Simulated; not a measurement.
# How long does PBE0 take for Al2H2O2?

Al2H2O2 has 6 atoms, and is taken here as neutral and with spin multiplicity 3, which need not be its ground state. A run at the PBE0/def2-TZVPD level (184 basis functions) finished in 4.1 min, on 1 thread of an Intel Xeon at 2.5 GHz (Skylake/Cascade Lake). Every run below took under five minutes.

Neighbour distances: Al–Al 2.42 Å, Al–O 1.77 Å, Al–H 1.58 Å. Single point, run with an electronic-structure code. Settings: def2-TZVPD (184 functions); unrestricted. PBE0 took 4.1 min on 1 thread of an Intel Xeon at 2.5 GHz (Skylake/Cascade Lake). Result: energy −636.16294 hartree.

Another geometry was used too. Neighbour distances: Al–Al 2.47 Å, Al–O 1.75 to 1.76 Å, Al–H 1.48 to 1.49 Å. Single point, computed with an electronic-structure code. Settings: def2-SVP (74 functions); unrestricted; no search from other starts. r²SCAN-D4 took 8.1 s on 1 thread of an Intel Xeon at 2.5 GHz (Skylake/Cascade Lake). Result: energy −636.06893 hartree.

The PBE0/def2-TZVPD run was launched with `dft run input.yaml --threads 1 --pin off --max-ram 2610MiB --events-out events.jsonl --progress --plain --runs-dir runs`.

Times are wall-clock times, each measured once on a shared host, where other jobs can slow it. The program was a development build of December 2026, and later builds may differ in speed. Unless noted, its times include a search for a lower state from other starts. The results hold for the settings shown, and need not be converged.
